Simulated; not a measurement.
C2H5GeNa: results and run times by method

C2H5GeNa has 9 atoms, and is taken here as neutral and with spin multiplicity 1. A run at the r²SCAN-D4/def2-SVP level (100 basis functions) finished in 5.4 s, on 2 threads of an Intel Xeon at 2.5 GHz (Skylake/Cascade Lake).

Neighbour distances include: Na–Ge 3.32 Å, Ge–C 2.00 Å, Na–C 2.55 to 2.81 Å, C–C 1.33 Å. Single points, computed with an electronic-structure code. Each one ran with 2 threads of an Intel Xeon at 2.5 GHz (Skylake/Cascade Lake).

Method     Basis                     Energy (hartree)  Wall time  Notes
r²SCAN-D4  def2-SVP (100 functions)  −2317.91323       5.4 s      no search from other starts
HF         STO-3G (42 functions)     −2289.09278       0.57 s

No cost ratio is given, since the runs differ in settings.

The r²SCAN-D4/def2-SVP run was launched with:
    dft run input.yaml --threads 2 --pin off --max-ram 4350MiB --events-out events.jsonl --progress --plain --runs-dir runs

Each time is the wall time of a single run on a host shared with other jobs, which makes it rough. The program was a development build of December 2026, and later builds may differ in speed. Unless noted, its times include a search for a lower state from other starts. The results hold for the settings shown, and need not be converged.
